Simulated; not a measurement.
# C2H12O3Si3: results and run times by method

C2H12O3Si3 has 20 atoms, and is taken here as neutral and with spin multiplicity 1. A geometry optimisation at the B3LYP/STO-3G level (64 basis functions) needed 9.9 min, on 1 thread of an Intel Xeon at 2.5 GHz (Skylake/Cascade Lake).

Neighbour distances at the start include: Si–O 1.68 Å, Si–C 1.87 Å, C–O 1.42 Å, Si–H 1.46 Å. Geometry optimisations, run with an electronic-structure code. Settings: STO-3G (64 functions).
- B3LYP: 9.9 min on 1 thread of an Intel Xeon at 2.5 GHz (Skylake/Cascade Lake); energy −1163.56592 hartree, dipole 0.84 D
- r²SCANh: 3.0 min on 1 thread of an AMD EPYC 9R45 (Zen 5); energy −1163.37406 hartree, dipole 0.91 D

No ratio is drawn from the two times, since the runs differ in hardware.

The B3LYP run was launched with `dft run input.yaml --threads 1 --pin off --max-ram 2048MiB --backend cpu --events-out ev --progress --plain --runs-dir out`.

Each time is the wall time of a single run on a shared host, where other jobs can slow it. The times of the program are those of a development build of December 2026. Unless noted, its times include a search for a lower state from other starts. The results hold for the settings shown, and need not be converged.
